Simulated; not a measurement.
# NHTeO at 2 levels of theory: results, times and hardware

NHTeO (SMILES N=[Te]=O) has 4 atoms, and is taken here as neutral and with spin multiplicity 1. A run at the r²SCAN-D4/def2-SVP level (59 basis functions) took 1.9 s, on 1 thread of an Intel Xeon at 2.5 GHz (Skylake/Cascade Lake). Every run below took under ten seconds.

Neighbour distances: Te–O 1.78 Å, N–Te 1.85 Å, N–H 1.02 Å. Single points, computed with an electronic-structure code. Hardware for each run: 1 thread of an Intel Xeon at 2.5 GHz (Skylake/Cascade Lake).

| Method | Basis | Energy (hartree) | Wall time | Notes |
| --- | --- | --- | --- | --- |
| r²SCAN-D4 | def2-SVP (59 functions) | −398.41608 | 1.9 s | no search from other starts; core potential |
| HF | STO-3G (38 functions) | −6675.02611 | 1.0 s |  |

No cost ratio is given, since the runs differ in settings.

The r²SCAN-D4/def2-SVP run was launched with `dft run input.yaml --threads 1 --pin off --max-ram 2610MiB --events-out events.jsonl --progress --plain --runs-dir runs`.

Each time is the wall time of a single run on a host shared with other jobs, which makes it rough. The program was a development build of December 2026, and later builds may differ in speed. Unless noted, its times include a search for a lower state from other starts. The results hold for the settings shown, and need not be converged.
